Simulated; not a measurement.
# C24H48O18Sn6: results and run times by method

C24H48O18Sn6 has 96 atoms, and is taken here with a charge of −1 and with spin multiplicity 2. A run at the PBE0-D4/def2-SVP level (984 basis functions) needed 12 s, on one NVIDIA H100 GPU and 11 threads of an AMD EPYC 7R13 (Zen 3). Every run below took under a minute.

Neighbour distances include: Sn–Sn 3.26 Å, Sn–O 2.13 to 2.23 Å, Sn–C 2.17 Å, C–O 1.27 Å. Single points, computed with an electronic-structure code. Settings: def2-SVP (984 functions); unrestricted; no search from other starts; density fitting; core potential. Hardware for each run: one NVIDIA H100 GPU and 11 threads of an AMD EPYC 7R13 (Zen 3).
- PBE-D4 (started from an earlier run): 7.0 s; energy −3579.78467 hartree
- B97M-V (started from an earlier run): 13 s; energy −3581.91349 hartree
- PBE0-D4: 12 s; energy −3579.90261 hartree

No ratio to PBE-D4 is drawn for B97M-V or PBE0-D4, because of different settings or a start from an earlier run. The highest filled level lies above zero in at least one run, where the extra charge is then held only by the finite basis.

The PBE0-D4 run was launched with `dft run in.yaml --threads 11 --pin off --events-out ev --progress --plain --max-ram 110592MiB --backend cuda --devices 0, --max-vram 75GiB`.

Each time is the wall time of a single run on a host shared with other jobs, which makes it rough. The times of the program are those of a development build of December 2026. The results hold for the settings shown, and need not be converged.
